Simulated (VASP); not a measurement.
# The cost of calculations on LiCoF2

The system is a crystal of composition LiCoF2. A run at the r²SCAN+U level (8 atoms, 4×8×4 k mesh) finished in 29 min in VASP, with 1 MPI rank on an Intel Xeon (Emerald Rapids).

Cell: 8 atoms, space group R-3m, edges of 5.220, 2.964 and 6.695 Å, angles of 63.7°, 121.9° and 90°, 9.38 Å³ per atom. Single points with forces, stress and populations, computed with VASP 6.6.1. Settings: a 4×8×4 k mesh; spin-polarised.

| Method | Basis | Gap (eV) | Pressure (GPa) | Largest force (eV/Å) | Net moment (μB) | Wall time | Hardware | Notes |
| --- | --- | --- | --- | --- | --- | --- | --- | --- |
| RPBE+U | PAW (Co, F, Li_sv), 750 eV | 0.87 | 24.8 | 3.301 | 4.00 | 8.4 min | 1 MPI rank, AMD EPYC (Zen 5) | U = 6.34 eV on Co; also fields on a grid |
| r²SCAN+U | PAW (Co, F, Li_sv), 830 eV | 0.68 | 16.3 | 3.023 | 4.00 | 29 min | 1 MPI rank, Intel Xeon (Emerald Rapids) | U = 5 eV on Co |

No ratio is drawn from the two times, since the runs differ in hardware and settings. The forces show that the atoms are well away from equilibrium. The time of r²SCAN+U includes a first step with PBE, which took 8.5 min.

Each step of the r²SCAN+U run was launched with `mpirun -np 1 vasp_std > vasp.out`.

Each time is the wall time of a single run on a host shared with other jobs, which makes it rough. Gaps are read on the k mesh, which can miss the band edges. Results belong to these settings; their convergence is not shown here.
